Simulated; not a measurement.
# What PBE and PBE0 cost for Ta3Se12

Ta3Se12 has 15 atoms, and is taken here with a charge of −1 and with spin multiplicity 3, which need not be its ground state. A run at the PBE0-D4/def2-SVP level (480 basis functions) needed 33 s, on one NVIDIA H100 GPU and 2 threads of an AMD EPYC 7R13 (Zen 3). Every run below took under a minute.

Neighbour distances: Ta–Ta 3.45 to 3.77 Å, Ta–Se 2.30 to 3.37 Å, Se–Se 2.34 to 2.86 Å. Single points, computed with an electronic-structure code. Settings: def2-SVP (480 functions); unrestricted; no search from other starts; density fitting; core potential. Each one ran with one NVIDIA H100 GPU and 2 threads of an AMD EPYC 7R13 (Zen 3).

| Method | Energy (hartree) | Wall time | Notes |
| --- | --- | --- | --- |
| PBE-D4 | −28982.90192 | 15 s | started from an earlier run |
| r²SCAN-D4 | −28987.08632 | 22 s | started from an earlier run |
| PBE0-D4 | −28983.61378 | 33 s |  |

No ratio to PBE-D4 is drawn for r²SCAN-D4 or PBE0-D4, because of different settings or a start from an earlier run.

The PBE0-D4 run was launched with `dft run in.yaml --threads 2 --pin off --events-out ev --progress --plain --max-ram 32768MiB --backend cuda --devices 0, --max-vram 18GiB`.

Times are wall-clock times, each measured once on a shared host, where other jobs can slow it. Other jobs may have used the GPU too. The program was a development build of December 2026, and later builds may differ in speed. The results hold for the settings shown, and need not be converged.
